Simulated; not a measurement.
# C5H4F2O at 2 levels of theory: results, times and hardware

C5H4F2O (SMILES C=C1OC=CC1(F)F) has 12 atoms, and is taken here as neutral and with spin multiplicity 1. A run at the r²SCAN-D4/def2-SVP level (132 basis functions) finished in 1.6 s, on 4 threads of an Arm Neoverse V2. Every run below took under ten seconds.

Neighbour distances: C–F 1.37 Å, C–O 1.36 to 1.37 Å, C–C 1.32 to 1.52 Å, C–H 1.07 Å. Single points, run with an electronic-structure code. Each one ran with 4 threads of an Arm Neoverse V2.

| Method | Basis | Energy (hartree) | Wall time | Notes |
| --- | --- | --- | --- | --- |
| r²SCAN-D4 | def2-SVP (132 functions) | −467.20967 | 1.6 s | no search from other starts |
| HF | STO-3G (44 functions) | −459.21310 | 0.16 s |  |

No ratio is drawn from the two times, since the runs differ in settings.

The r²SCAN-D4/def2-SVP run was launched with `dft run input.yaml --threads 4 --pin off --max-ram 7830MiB --events-out events.jsonl --progress --plain --runs-dir runs`.

Each time is the wall time of a single run on a shared host, where other jobs can slow it. The times of the program are those of a development build of December 2026. Unless noted, its times include a search for a lower state from other starts. Results belong to these settings; their convergence is not shown here.
